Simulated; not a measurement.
# NiN2H6Cl2: results and run times by method

NiN2H6Cl2 has 11 atoms, and is taken here with a charge of −1 and with spin multiplicity 2. A run at the PBE0-D4/def2-TZVPD level (268 basis functions) took 16 s, on 4 threads of an Intel Xeon Platinum 8259CL (Cascade Lake).

Neighbour distances: Ni–Cl 2.19 Å, Ni–N 1.90 Å, N–H 1.03 Å. Single points, run with an electronic-structure code. Settings: def2-TZVPD (268 functions); unrestricted; no search from other starts. Each run used 4 threads of an Intel Xeon Platinum 8259CL (Cascade Lake).
- PBE-D4 (started from an earlier run): 7.0 s; energy −2541.39600 hartree
- r²SCAN-D4 (started from an earlier run): 14 s; energy −2542.00055 hartree
- PBE0-D4: 16 s; energy −2541.45740 hartree

No ratio to PBE-D4 is drawn for r²SCAN-D4 or PBE0-D4, because of different settings or a start from an earlier run. The highest filled level lies above zero in at least one run, where the extra charge is then held only by the finite basis.

The PBE0-D4 run was launched with `dft run in.yaml --threads 4 --pin off --events-out ev --progress --plain --max-ram 8704MiB`.

Each time is the wall time of a single run on a host shared with other jobs, which makes it rough. The times of the program are those of a development build of December 2026. The results hold for the settings shown, and need not be converged.
